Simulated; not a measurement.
# CH4NSn: results and run times by method

CH4NSn has 7 atoms, and is taken here with a charge of +1 and with spin multiplicity 1. A run at the CCSD(T)/def2-TZVPP level (168 basis functions) took 55 s, on 2 threads of an Arm Neoverse V1.

Neighbour distances: Sn–C 2.27 Å, C–N 1.14 Å, Sn–H 1.69 Å, N–H 1.01 Å. Single points, run with an electronic-structure code. Settings: def2-TZVPP (168 functions); core potential. Each run used 2 threads of an Arm Neoverse V1.
- PBE-D4: 1.9 s; energy −309.15579 hartree
- r²SCAN-D4: 3.6 s; energy −309.30083 hartree
- B3LYP-D4: 2.6 s; energy −309.36224 hartree
- PBE0-D4: 2.5 s; energy −309.16958 hartree, HOMO–LUMO gap 8.22 eV
- ωB97M-V: 8.0 s; energy −309.19129 hartree
- CCSD(T) (6 frozen orbitals): 55 s; energy −308.45114 hartree, correlation energy −0.69965 hartree

On like hardware and at like settings, r²SCAN-D4 took about 1.9 times as long as PBE-D4, ωB97M-V about 4.2 times and CCSD(T) about 29 times.

The CCSD(T) run was launched with `dft run in.yaml --threads 2 --pin off --events-out ev --progress --plain --max-ram 4352MiB`.

Times are wall-clock times, each measured once on a shared host, where other jobs can slow it. The times of the program are those of a development build of December 2026. Unless noted, its times include a search for a lower state from other starts. Results belong to these settings; their convergence is not shown here.
